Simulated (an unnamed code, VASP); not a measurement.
# What PBE0 cost for ErN

The system is a crystal of composition ErN. A run at the PBE0 level (4 atoms, 4×4×2 k mesh) needed 38 min in VASP, with 4 MPI ranks on an Intel Xeon Platinum 8559C (Emerald Rapids).

Cell: 4 atoms, space group Fm-3m, edges of 3.422, 3.422 and 6.843 Å, angles of 60°, 14.16 Å³ per atom. Single point with populations, run with VASP 6.6.1. Settings: plane waves to 520 eV with PAW (Er, N); a 4×4×2 k mesh; spin-polarised. PBE0 took 38 min with 4 MPI ranks on an Intel Xeon Platinum 8559C (Emerald Rapids). Result: gap 1.37 eV, pressure 0.9 GPa, net moment 6.00 μB.

The time of PBE0 includes a first step with PBE, which took 2.8 min.

Another cell: 2 atoms, space group Fm-3m, edges of 3.428 Å, angles of 60°, 14.24 Å³ per atom. Single point with forces, stress and populations, computed with the unnamed code. Settings: plane waves to 420 eV with PAW; a 10×10×10 k mesh; no spin polarisation; LDA+U (U = 7 eV on Er). Result: no gap, pressure −9.2 GPa.

Each step of the PBE0 run was launched with `mpirun -np 4 vasp_std > vasp.out`.

Times are wall-clock times, each measured once on a host shared with other jobs, which makes it rough. The unnamed code was a development build of December 2026. Gaps are read on the k mesh, which can miss the band edges. Some runs may not have reached the lowest state. Results belong to these settings; their convergence is not shown here.
